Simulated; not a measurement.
Timings for CH11BSi3: HF and r²SCAN

CH11BSi3 (SMILES B[SiH](C)[SiH2][SiH3]) has 16 atoms, and is taken here as neutral and with spin multiplicity 1. A run at the r²SCAN-D4/def2-SVP level (137 basis functions) needed 3.0 s, on 2 threads of an Intel Xeon Platinum 8259CL (Cascade Lake). Every run below took under ten seconds.

Neighbour distances include: Si–Si 2.32 to 2.35 Å, Si–C 1.91 Å, B–Si 1.94 Å, Si–H 1.47 to 1.48 Å. Single points, computed with an electronic-structure code. Each run used 2 threads of an Intel Xeon Platinum 8259CL (Cascade Lake).

Method     Basis                     Energy (hartree)  HOMO–LUMO gap (eV)  Wall time  Notes
r²SCAN-D4  def2-SVP (137 functions)  −937.55557        3.81                3.0 s      no search from other starts
HF         STO-3G (48 functions)     −925.01299        –                   0.48 s

No cost ratio is given, since the runs differ in settings.

The r²SCAN-D4/def2-SVP run was launched with:
    dft run input.yaml --threads 2 --pin off --max-ram 5220MiB --events-out events.jsonl --progress --plain --runs-dir runs

Times are wall-clock times, each measured once on a shared host, where other jobs can slow it. The times of the program are those of a development build of December 2026. Unless noted, its times include a search for a lower state from other starts. The results hold for the settings shown, and need not be converged.
